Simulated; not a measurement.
# Timings for AgBGeSiH: MP2 and CCSD(T)

AgBGeSiH has 5 atoms, and is taken here as neutral and with spin multiplicity 2. A run at the CCSD(T)/def2-SVP level (100 basis functions) took 17 s, on 2 threads of an AMD EPYC 9R45 (Zen 5). Every run below took under a minute.

Neighbour distances include: Ag–Ge 2.92 Å, Ag–Si 2.62 Å, Ag–B 2.39 Å, Ge–Si 2.49 Å. Single points, computed with an electronic-structure code. Settings: unrestricted; core potential. Each run used 2 threads of an AMD EPYC 9R45 (Zen 5).

| Method | Basis | Energy (hartree) | Correlation energy (hartree) | Wall time | Notes |
| --- | --- | --- | --- | --- | --- |
| MP2 | def2-TZVPP (191 functions) | −2536.75100 | −1.12468 | 9.9 s | 15 frozen orbitals |
| CCSD(T) | def2-SVP (100 functions) | −2535.96152 | −0.75962 | 17 s | 15 frozen orbitals |

No cost ratio is given, since the runs differ in settings.

The CCSD(T)/def2-SVP run was launched with `dft run input.yaml --threads 2 --pin off --max-ram 4350MiB --events-out events.jsonl --progress --plain --runs-dir runs`.

Each time is the wall time of a single run on a host shared with other jobs, which makes it rough. The program was a development build of December 2026, and later builds may differ in speed. Unless noted, its times include a search for a lower state from other starts. The results hold for the settings shown, and need not be converged.
